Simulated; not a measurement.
# What PBE and r²SCAN cost for MnSn3

The system is a crystal of composition MnSn3. A run at the r²SCAN level (4 atoms, 14×14×14 k mesh) took 34 s, on 1 thread of an AMD EPYC 9R45 (Zen 5). Every run below took under a minute.

Cell: 4 atoms, space group I4/mmm, edges of 5.761 Å, angles of 133.7°, 133.7° and 67.5°, 24.53 Å³ per atom. Single points with forces and stress, computed with an electronic-structure code. Each one ran with 1 thread of an AMD EPYC 9R45 (Zen 5).
- PBE (plane waves to 420 eV with PAW; 14×14×14 mesh; no spin polarisation; also fields on a grid): 16 s; no gap, pressure −6.1 GPa
- PBEsol (plane waves to 420 eV with PAW; 6×6×6 mesh; spin-polarised; also populations): 5.0 s; no gap, pressure −3.7 GPa, net moment 4.13 μB
- r²SCAN (plane waves to 500 eV with PAW; 14×14×14 mesh; no spin polarisation): 34 s; no gap, pressure −8.0 GPa

No ratio to PBE is drawn for r²SCAN, since the runs differ in settings.

The r²SCAN run was launched with `dft run input.yaml --threads 1 --pin off --max-ram 2560MiB --backend cpu --events-out ev --progress --plain --runs-dir out`.

Each time is the wall time of a single run on a shared host, where other jobs can slow it. The times of the program are those of a development build of December 2026. Results belong to these settings; their convergence is not shown here.
